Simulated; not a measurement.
# What PBE and CCSD(T) cost for Na5F4

Na5F4 has 9 atoms, and is taken here as neutral and with spin multiplicity 2. A run at the CCSD(T)/def2-SVP level (131 basis functions) finished in 4.5 min, on 4 threads of an Arm Neoverse V2, building on an earlier run.

Neighbour distances: Na–Na 2.91 to 4.15 Å, Na–F 2.00 to 2.25 Å. Single points, run with an electronic-structure code. Settings: unrestricted; no search from other starts. Each one ran with 4 threads of an Arm Neoverse V2.

| Method | Basis | Energy (hartree) | Correlation energy (hartree) | Dipole (D) | Wall time | Notes |
| --- | --- | --- | --- | --- | --- | --- |
| PBE-D4 | def2-TZVP (284 functions) | −1210.46696 | – | 1.85 | 9.5 s | started from an earlier run; also forces |
| r²SCAN-D4 | def2-TZVP (284 functions) | −1211.11649 | – | – | 20 s | started from an earlier run |
| HF | STO-3G (65 functions) | −1191.36952 | – | – | 0.40 s |  |
| PBE0-D4 | def2-TZVP (284 functions) | −1210.53230 | – | – | 26 s | started from an earlier run |
| r²SCAN0-D4 | def2-TZVP (284 functions) | −1211.02303 | – | – | 30 s | started from an earlier run |
| r²SCANh-D4 | def2-TZVP (284 functions) | −1211.07847 | – | – | 29 s | started from an earlier run |
| MP2 | def2-TZVP (284 functions) | −1209.51942 | −1.91767 | – | 19 s | 9 frozen orbitals; started from an earlier run |
| CCSD(T) | def2-SVP (131 functions) | −1207.66438 | −0.83751 | – | 4.5 min | 9 frozen orbitals; started from an earlier run |

No ratio to PBE-D4/def2-TZVP is drawn for the higher levels, since the runs differ in settings.

The CCSD(T)/def2-SVP run was launched with `dft run in.yaml --threads 4 --pin off --events-out ev --progress --plain --max-ram 4787MiB`.

Each time is the wall time of a single run on a shared host, where other jobs can slow it. The program was a development build of December 2026, and later builds may differ in speed. Results belong to these settings; their convergence is not shown here.
